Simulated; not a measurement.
# How long does PBE0 take for InH3OCl2?

InH3OCl2 has 7 atoms, and is taken here as neutral and with spin multiplicity 1. A geometry optimisation at the PBE0-D4/def2-SVP level (91 basis functions) finished in 32 s, on 2 threads of an Intel Xeon Platinum 8488C (Sapphire Rapids).

Neighbour distances at the start: In–Cl 2.32 to 2.33 Å, In–O 1.99 Å, O–H 0.97 Å, H–H 0.72 Å. No bond of normal length joins InHOCl2 and H2, which come within 2.22 Å. Geometry optimisation, run with an electronic-structure code. Settings: def2-SVP (91 functions); core potential. PBE0-D4 took 32 s on 2 threads of an Intel Xeon Platinum 8488C (Sapphire Rapids). Result: energy −1186.90710 hartree, dipole 1.84 D.

Neighbour distances at the start: In–Cl 2.34 to 2.36 Å, In–O 2.00 Å, O–H 0.98 Å, H–H 0.72 Å. No bond of normal length joins InHOCl2 and H2, which come within 2.22 Å. Geometry optimisation, computed with an electronic-structure code. Settings: def2-SVP (91 functions); core potential. PBE-D4 took 17 s on 2 threads of an Arm Neoverse V1. Result: energy −1186.83112 hartree, dipole 1.80 D.

The PBE0-D4 run was launched with `dft run input.yaml --threads 2 --pin off --max-ram 3072MiB --backend cpu --events-out ev --progress --plain --runs-dir out`.

Each time is the wall time of a single run on a host shared with other jobs, which makes it rough. The program was a development build of December 2026, and later builds may differ in speed. Unless noted, its times include a search for a lower state from other starts. The results hold for the settings shown, and need not be converged.
